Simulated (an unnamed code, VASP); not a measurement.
# The cost of calculations on SrPtTl2

The system is a crystal of composition SrPtTl2. A run at the r²SCAN level (8 atoms, 8×8×4 k mesh) needed 36 min in VASP, with 1 MPI rank on an AMD EPYC (Zen 5).

Starting cell: 8 atoms, space group Cmcm, edges of 6.018, 6.018 and 8.364 Å, angles of 90°, 90° and 136.9°, 25.86 Å³ per atom. Relaxation of cell and atoms, computed with the unnamed code. Settings: plane waves to 420 eV with PAW; a 10×10×6 k mesh; no spin polarisation; PBE. Result: relaxed volume 26.65 Å³/atom, no gap.

Another cell: 8 atoms, space group Cmcm, edges of 4.551, 6.018 and 8.247 Å, angles of 90°, 90° and 67.8°, 26.13 Å³ per atom. Single point with forces and stress, run with VASP 6.6.1. Settings: plane waves to 550 eV with PAW (Pt, Sr_sv, Tl_d); an 8×8×4 k mesh; no spin polarisation. r²SCAN took 36 min with 1 MPI rank on an AMD EPYC (Zen 5). Result: no gap, pressure −0.7 GPa, largest force 0.043 eV/Å.

The time of r²SCAN includes a first step with PBE, which took 10 min.

Each step of the r²SCAN run was launched with `mpirun -np 1 vasp_std > vasp.out`.

Times are wall-clock times, each measured once on a shared host, where other jobs can slow it. The results hold for the settings shown, and need not be converged.
